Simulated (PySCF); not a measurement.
# C3H6AlBO4 at 2 levels of theory: results, times and hardware

C3H6AlBO4 (SMILES OB(O)C1=C[O][AlH2-][O+]=C1) has 15 atoms, and is taken here as neutral and with spin multiplicity 1. An NMR calculation at the PBE0/pcSseg-1 level (190 basis functions) needed 23 s in PySCF, on 1 thread of an Arm Neoverse V1. Every run below took under a minute.

Neighbour distances include: Al–O 1.87 Å, C–O 1.27 Å, B–O 1.37 Å, C–C 1.41 Å. NMR calculations, computed with PySCF 2.14.0 (with in-house routines). Settings: pcSseg-1 (190 functions); density fitting. Each run used 1 thread of an Arm Neoverse V1.

| Method | Mean C shielding (ppm) | Mean H shielding (ppm) | HOMO–LUMO gap (eV) | Wall time | Notes |
| --- | --- | --- | --- | --- | --- |
| KT2 | 27.5 | 25.99 | 3.07 | 36 s |  |
| PBE0 | 14.9 | 25.64 | 5.27 | 23 s | continuum solvent, dichloromethane |

No cost ratio is given, since the runs differ in settings.

Each time is the wall time of a single run on a shared host, where other jobs can slow it. The results hold for the settings shown, and need not be converged.
